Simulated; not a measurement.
Timings for Sn15S17: PBE, HSE06 and more

The system is a supercell of composition Sn15S17 with a charge of −1 per cell. A run at the HSE06 level (32 atoms, 1×1×1 shifted k mesh) took 4.0 min, on 8 threads of an Arm Neoverse V1, building on an earlier run. Every run below took under five minutes.

Cell: 32 atoms, edges of 11.457, 8.049 and 8.905 Å, angles of 90°, 25.66 Å³ per atom. Single points with forces, run with an electronic-structure code. Settings: a 1×1×1 shifted k mesh; spin-polarised; total moment held. Hardware for each run: 8 threads of an Arm Neoverse V1.

Method  Basis                         Gap (eV)  Largest force (eV/Å)  Net moment (μB)  Wall time  Notes
PBE     PAW (an earlier set), 550 eV  0.34      0.013                 1.00             19 s
r²SCAN  PAW (an earlier set), 500 eV  0.55      0.247                 1.00             26 s
HSE06   PAW (an earlier set), 420 eV  –         0.323                 –                4.0 min    started from an earlier run; also populations, field gradients and analysis of states

No ratio to PBE is drawn for r²SCAN or HSE06, since the runs differ in settings. At one k point in this cell, the results of HSE06 may be off.

The HSE06 run was launched with:
    dft run input.yaml --threads 8 --pin off --max-ram 18841MiB --backend cpu --events-out ev --progress --plain --runs-dir out

Times are wall-clock times, each measured once on a shared host, where other jobs can slow it. The times of the program are those of a development build of December 2026. With spin, its times can include a search for a lower state. Gaps lie between the cell's highest filled and lowest empty level on the k mesh. The 1×1×1 mesh is coarse, and a denser one would cost more. Results belong to these settings; their convergence is not shown here.
